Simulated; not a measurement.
# The cost of calculations on CH8BSSi

CH8BSSi (SMILES BC.[SiH2]=[SH+]) has 12 atoms, and is taken here with a charge of +1 and with spin multiplicity 1. A run at the r²SCAN-D4/def2-SVP level (104 basis functions) needed 1.9 s, on 2 threads of an Intel Xeon Platinum 8175M (Skylake). Every run below took under ten seconds.

Neighbour distances include: Si–S 2.10 Å, B–C 1.53 Å, S–H 1.34 Å, Si–H 1.45 Å. No bond of normal length joins CH5B and SiH3S, which come within 1.97 Å. Single points, run with an electronic-structure code. Each run used 2 threads of an Intel Xeon Platinum 8175M (Skylake).

| Method | Basis | Energy (hartree) | Wall time | Notes |
| --- | --- | --- | --- | --- |
| r²SCAN-D4 | def2-SVP (104 functions) | −754.78642 | 1.9 s | no search from other starts |
| HF | STO-3G (36 functions) | −745.00362 | 0.22 s |  |

No cost ratio is given, since the runs differ in settings.

The r²SCAN-D4/def2-SVP run was launched with `dft run input.yaml --threads 2 --pin off --max-ram 4350MiB --events-out events.jsonl --progress --plain --runs-dir runs`.

Each time is the wall time of a single run on a host shared with other jobs, which makes it rough. The program was a development build of December 2026, and later builds may differ in speed. Unless noted, its times include a search for a lower state from other starts. Results belong to these settings; their convergence is not shown here.
